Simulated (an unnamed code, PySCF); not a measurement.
# Timings for C7H5NO: KT3, MP2 and more

C7H5NO (SMILES N#Cc1ccc(O)cc1) has 14 atoms, and is taken here as neutral and with spin multiplicity 1. A run at the MP2/def2-TZVPP level (349 basis functions) finished in the unnamed code, on 2 threads of an Intel Xeon at 2.5 GHz (Skylake/Cascade Lake).

Neighbour distances include: C–O 1.35 Å, C–N 1.15 Å, C–C 1.38 to 1.42 Å, O–H 0.96 Å. NMR calculations, run with PySCF 2.14.0 (with in-house routines). Settings: pcSseg-2 (394 functions); density fitting. Hardware for each run: 2 threads of an Intel Xeon at 2.5 GHz.

| Method | Mean C shielding (ppm) | Mean H shielding (ppm) | HOMO–LUMO gap (eV) | Wall time | Notes |
| --- | --- | --- | --- | --- | --- |
| KT3 | 59.0 | 25.05 | 4.12 | 2.7 min |  |
| B97-2 | 52.6 | 24.83 | 5.64 | 2.4 min |  |
| PBE0 | 50.5 | 24.66 | 5.91 | 2.4 min | also field gradients |
| ωB97X-D | 49.1 | 24.75 | 9.30 | 3.3 min |  |

At the same numerical settings on the same kind of machine, ωB97X-D took about 1.2 times as long as KT3. No ratio to KT3 is drawn for PBE0, since the runs differ in settings.

Another geometry was used too. Neighbour distances include: C–O 1.35 Å, C–N 1.16 Å, C–C 1.39 to 1.43 Å, O–H 0.97 Å. Single points, computed with the unnamed code. Each one ran with 2 threads of an Intel Xeon at 2.5 GHz (Skylake/Cascade Lake).

| Method | Basis | Energy (hartree) | Correlation energy (hartree) | Notes |
| --- | --- | --- | --- | --- |
| MP2 | def2-TZVPP (349 functions) | −398.94808 | −1.50487 | 9 frozen orbitals |
| CCSD(T) | def2-SVP (151 functions) | −398.31594 | −1.32280 | 9 frozen orbitals |

Another geometry was used too. Neighbour distances include: C–O 1.35 Å, C–N 1.15 Å, C–C 1.38 to 1.41 Å, O–H 0.97 Å. Single point, computed with the unnamed code. Settings: def2-SVP (151 functions); no search from other starts. r²SCAN-D4 result: energy −399.19726 hartree, HOMO–LUMO gap 4.39 eV.

The MP2/def2-TZVPP run was launched with `dft run input.yaml --threads 2 --pin off --max-ram 5220MiB --events-out events.jsonl --progress --plain --runs-dir runs`.

Each time is the wall time of a single run on a shared host, where other jobs can slow it. The unnamed code was a development build of December 2026. Results belong to these settings; their convergence is not shown here.
